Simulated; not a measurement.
# C5H11FO at 3 levels of theory: results, times and hardware

C5H11FO (SMILES CCOC(C)(C)F) has 18 atoms, and is taken here as neutral and with spin multiplicity 1. A run at the CCSD(T)/def2-SVP level (153 basis functions) finished in 40 s, on 4 threads of an Arm Neoverse V2. Every run below took under a minute.

Neighbour distances: C–F 1.41 Å, C–O 1.39 to 1.42 Å, C–C 1.52 Å, C–H 1.10 to 1.11 Å. Single points, computed with an electronic-structure code. Each one ran with 4 threads of an Arm Neoverse V2.

| Method | Basis | Energy (hartree) | Correlation energy (hartree) | Wall time | Notes |
| --- | --- | --- | --- | --- | --- |
| MP2 | def2-TZVPP (371 functions) | −371.55992 | −1.35714 | 8.7 s | 7 frozen orbitals |
| CCSD(T) | def2-SVP (153 functions) | −370.96081 | −1.18672 | 40 s | 7 frozen orbitals |

No ratio is drawn from the two times, since the runs differ in settings.

Another geometry was used too. Neighbour distances: C–F 1.41 Å, C–O 1.38 to 1.43 Å, C–C 1.52 to 1.53 Å, C–H 1.09 Å. Single point, computed with an electronic-structure code. Settings: def2-SVP (153 functions); no search from other starts. r²SCAN-D4 took 1.8 s on 4 threads of an Arm Neoverse V2. Result: energy −371.74452 hartree.

The CCSD(T)/def2-SVP run was launched with `dft run input.yaml --threads 4 --pin off --max-ram 7830MiB --events-out events.jsonl --progress --plain --runs-dir runs`.

Each time is the wall time of a single run on a shared host, where other jobs can slow it. The program was a development build of December 2026, and later builds may differ in speed. Unless noted, its times include a search for a lower state from other starts. Results belong to these settings; their convergence is not shown here.
